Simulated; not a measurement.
# The cost of calculations on CH9N2Si

CH9N2Si has 13 atoms, and is taken here with a charge of +1 and with spin multiplicity 1. A run at the r²SCAN-D4/def2-SVP level (105 basis functions) needed 1.2 s, on 2 threads of an Intel Xeon Platinum 8488C (Sapphire Rapids). Every run below took under ten seconds.

Neighbour distances include: Si–N 2.01 to 2.02 Å, Si–C 1.87 Å, C–N 1.49 Å, Si–H 1.45 Å. Single points, computed with an electronic-structure code. Each one ran with 2 threads of an Intel Xeon Platinum 8488C (Sapphire Rapids).
- r²SCAN-D4 (def2-SVP, 105 functions; no search from other starts): 1.2 s; energy −441.97676 hartree, HOMO–LUMO gap 7.25 eV
- HF (STO-3G, 33 functions): 0.14 s; energy −435.60188 hartree

No ratio is drawn from the two times, since the runs differ in settings.

The r²SCAN-D4/def2-SVP run was launched with `dft run input.yaml --threads 2 --pin off --max-ram 4350MiB --events-out events.jsonl --progress --plain --runs-dir runs`.

Times are wall-clock times, each measured once on a shared host, where other jobs can slow it. The program was a development build of December 2026, and later builds may differ in speed. Unless noted, its times include a search for a lower state from other starts. The results hold for the settings shown, and need not be converged.
